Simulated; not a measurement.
# The cost of calculations on B5H5

B5H5 has 10 atoms, and is taken here with a charge of −2 and with spin multiplicity 1. A run at the CCSD(T)/def2-TZVPPD level (270 basis functions) finished in 9.1 min, on 4 threads of an Intel Xeon at 2.5 GHz, building on an earlier run.

Neighbour distances: B–B 1.68 to 1.82 Å, B–H 1.22 to 1.23 Å. Single points, run with an electronic-structure code. Settings: no search from other starts. Each one ran with 4 threads of an Intel Xeon at 2.5 GHz.

| Method | Basis | Energy (hartree) | Correlation energy (hartree) | HOMO–LUMO gap (eV) | Wall time | Notes |
| --- | --- | --- | --- | --- | --- | --- |
| BLYP-D4 | def2-TZVPD (230 functions) | −127.09751 | – | 0.99 | 5.0 s | started from an earlier run |
| PBE-D4 | def2-TZVPD (230 functions) | −126.97462 | – | 1.12 | 5.5 s | started from an earlier run |
| B97M-V | def2-TZVPD (230 functions) | −127.24891 | – | 1.24 | 13 s | started from an earlier run |
| r²SCAN-D4 | def2-TZVPD (230 functions) | −127.09096 | – | 1.57 | 7.5 s | started from an earlier run |
| HF | 6-31G (55 functions) | −126.00013 | – | 12.20 | 0.61 s |  |
| CAM-B3LYP-D4 | def2-TZVPD (230 functions) | −127.06823 | – | 3.80 | 7.5 s | started from an earlier run |
| HSE06-D4 | def2-TZVPD (230 functions) | −126.99101 | – | 1.68 | 6.5 s | started from an earlier run |
| PBE0-D4 | def2-TZVPD (230 functions) | −127.00224 | – | 2.31 | 6.5 s | started from an earlier run |
| B2PLYP | def2-TZVPD (230 functions) | −127.01693 | – | – | 28 s | 5 frozen orbitals; started from an earlier run; also forces |
| MP2 | def2-TZVPD (230 functions) | −126.73647 | −0.60430 | – | 5.5 s | 5 frozen orbitals; started from an earlier run |
| RPA@PBE | def2-TZVPD (230 functions) | −127.10439 | −1.00708 | – | 8.0 s | 5 frozen orbitals; started from an earlier run |
| CCSD(T) | def2-TZVPPD (270 functions) | −126.80877 | −0.67600 | – | 9.1 min | 5 frozen orbitals; started from an earlier run |

No ratio to PBE-D4/def2-TZVPD is drawn for the higher levels, because of different settings or a start from an earlier run. The highest filled level lies above zero in at least one run, where the extra charge is then held only by the finite basis.

The CCSD(T)/def2-TZVPPD run was launched with `dft run in.yaml --threads 4 --pin off --events-out ev --progress --plain --max-ram 3916MiB`.

Times are wall-clock times, each measured once on a shared host, where other jobs can slow it. The times of the program are those of a development build of December 2026. Results belong to these settings; their convergence is not shown here.
